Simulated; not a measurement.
C7H8ClN at 11 levels of theory: results, times and hardware

C7H8ClN (SMILES Cc1ccc(N)cc1Cl) has 17 atoms, and is taken here as neutral and with spin multiplicity 1. A run at the CCSD(T)/def2-TZVPP level (402 basis functions) finished in 14 s, on one NVIDIA H100 GPU and 2 threads of an AMD EPYC 7R13 (Zen 3).

Neighbour distances include: C–Cl 1.73 Å, C–N 1.39 Å, C–C 1.38 to 1.49 Å, N–H 1.01 Å. Single points, run with an electronic-structure code. Each one ran with one NVIDIA H100 GPU and 2 threads of an AMD EPYC 7R13 (Zen 3).

Method        Basis                       Energy (hartree)  Correlation energy (hartree)  HOMO–LUMO gap (eV)  Dipole (D)  Wall time  Notes
LDA           def2-TZVPP (402 functions)  −782.23515        –                             3.74                –           1.8 s
BLYP-D4       def2-TZVPP (402 functions)  −786.55646        –                             3.80                –           2.2 s
B97M-V        def2-TZVPP (402 functions)  −786.55280        –                             4.21                –           3.1 s
r²SCAN-D4     def2-TZVPP (402 functions)  −786.44823        –                             4.13                2.55        2.8 s      also forces
CAM-B3LYP-D4  def2-TZVPP (402 functions)  −786.50992        –                             7.91                –           2.3 s
HSE06-D4      def2-TZVPP (402 functions)  −786.11070        –                             4.91                –           2.6 s
PBE0-D4       def2-TZVPP (402 functions)  −786.13777        –                             5.67                –           2.2 s
B2PLYP        def2-TZVPP (402 functions)  −786.24416        –                             –                   –           3.8 s      13 frozen orbitals
MP2           def2-QZVPP (766 functions)  −785.47276        −1.62635                      –                   –           5.5 s      13 frozen orbitals
RPA@PBE       def2-TZVPP (402 functions)  −786.14720        −2.41087                      –                   –           3.6 s      13 frozen orbitals
CCSD(T)       def2-TZVPP (402 functions)  −785.46166        −1.64171                      –                   –           14 s       13 frozen orbitals

No ratio to LDA/def2-TZVPP is drawn for the higher levels, because of different settings or a GPU on a shared host.

The CCSD(T)/def2-TZVPP run was launched with:
    dft run in.yaml --threads 2 --pin off --events-out ev --progress --plain --max-ram 22528MiB --backend cuda --devices 0, --max-vram 18GiB

Times are wall-clock times, each measured once on a shared host, where other jobs can slow it. Other jobs may have used the GPU too. The times of the program are those of a development build of December 2026. Unless noted, its times include a search for a lower state from other starts. The results hold for the settings shown, and need not be converged.
